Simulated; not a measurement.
# The cost of calculations on Hf33O63

The system is a supercell of composition Hf33O63 with a charge of +1 per cell. A run at the HSE06 level (96 atoms, 1×1×1 shifted k mesh) finished in 2.9 min, on one NVIDIA GB300 GPU and 8 threads of an Arm Neoverse V2. Every run below took under five minutes.

Cell: 96 atoms, edges of 10.192, 10.353 and 10.541 Å, angles of 90°, 99.6° and 90°, 11.42 Å³ per atom. Single points with forces, populations and analysis of states, computed with an electronic-structure code. Settings: a 1×1×1 shifted k mesh; spin-polarised; symmetry off.

| Method | Basis | Gap (eV) | Largest force (eV/Å) | Net moment (μB) | Wall time | Hardware |
| --- | --- | --- | --- | --- | --- | --- |
| PBE | PAW, 420 eV | 0.64 | 0.305 | 1.00 | 17 s | 1 × NVIDIA H100 + 4 threads, AMD EPYC 7R13 (Zen 3) |
| r²SCAN | PAW, 500 eV | 0.92 | 0.465 | 1.00 | 24 s | 1 × NVIDIA H100 + 4 threads, AMD EPYC 7R13 (Zen 3) |
| HSE06 | PAW, 420 eV | 1.46 | 0.434 | 1.00 | 2.9 min | 1 × NVIDIA GB300 + 8 threads, Arm Neoverse V2 |

No ratio to PBE is drawn for r²SCAN or HSE06, since the runs differ in hardware or settings. From PBE to HSE06 the gap goes from 0.64 to 1.46 eV.

The HSE06 run was launched with `dft run in.yaml --threads 8 --pin off --max-ram 118750MiB --runs-dir r --events-out ev --progress --plain --backend cuda --devices 0,`.

Each time is the wall time of a single run on a shared host, where other jobs can slow it. Other jobs may have used the GPU too. The program was a development build of December 2026, and later builds may differ in speed. With spin, its times can include a search for a lower state. Gaps lie between the cell's highest filled and lowest empty level on the k mesh. Results belong to these settings; their convergence is not shown here.
